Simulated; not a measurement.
Timings for B28N26: PBE, HSE06 and more

The system is a supercell of composition B28N26 with a charge of −2 per cell. A run at the HSE06 level (54 atoms, 1×1×1 shifted k mesh) finished in 24 s, on 8 threads of an Arm Neoverse V1, building on an earlier run. Every run below took under a minute.

Cell: 54 atoms, edges of 7.688 Å, angles of 60°, 5.95 Å³ per atom. Single points with forces, run with an electronic-structure code. Settings: no spin polarisation. Each run used 8 threads of an Arm Neoverse V1.

Method  Basis                         k mesh         Gap (eV)  Largest force (eV/Å)  Wall time  Notes
PBE     PAW (an earlier set), 420 eV  2×2×2 shifted  2.79      0.009                 4.9 s      started from an earlier run; also populations and analysis of states
r²SCAN  PAW (an earlier set), 500 eV  2×2×2 shifted  3.25      0.148                 13 s
HSE06   PAW (an earlier set), 420 eV  1×1×1 shifted  4.66      0.341                 24 s       started from an earlier run; also populations and analysis of states

No ratio to PBE is drawn for r²SCAN or HSE06, since the runs differ in settings.

The HSE06 run was launched with:
    dft run input.yaml --threads 8 --pin off --max-ram 18841MiB --backend cpu --events-out ev --progress --plain --runs-dir out

Times are wall-clock times, each measured once on a shared host, where other jobs can slow it. The program was a development build of December 2026, and later builds may differ in speed. Gaps lie between the cell's highest filled and lowest empty level on the k mesh. The 1×1×1 mesh is coarse, and a denser one would cost more. The results hold for the settings shown, and need not be converged.
